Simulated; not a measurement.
# C8H21GaS: results and run times by method

C8H21GaS has 31 atoms, and is taken here with a charge of +1 and with spin multiplicity 2. A run at the PBE0-D4/def2-SVP level (267 basis functions) finished in 34 s, on 4 threads of an Arm Neoverse V1. Every run below took under a minute.

Neighbour distances include: Ga–S 2.58 Å, Ga–C 2.02 Å, C–S 1.82 Å, C–C 1.53 to 1.54 Å. Single points, run with an electronic-structure code. Settings: def2-SVP (267 functions); unrestricted; no search from other starts. Each one ran with 4 threads of an Arm Neoverse V1.

| Method | Energy (hartree) | Wall time | Notes |
| --- | --- | --- | --- |
| LDA | −2632.20384 | 7.0 s | started from an earlier run |
| PBE-D4 | −2638.75942 | 14 s | started from an earlier run |
| PBE0-D4 | −2638.89218 | 34 s |  |

No ratio to PBE-D4 is drawn for PBE0-D4, since the runs differ in settings.

The PBE0-D4 run was launched with `dft run in.yaml --threads 4 --pin off --events-out ev --progress --plain --max-ram 6963MiB`.

Each time is the wall time of a single run on a shared host, where other jobs can slow it. The program was a development build of December 2026, and later builds may differ in speed. The results hold for the settings shown, and need not be converged.
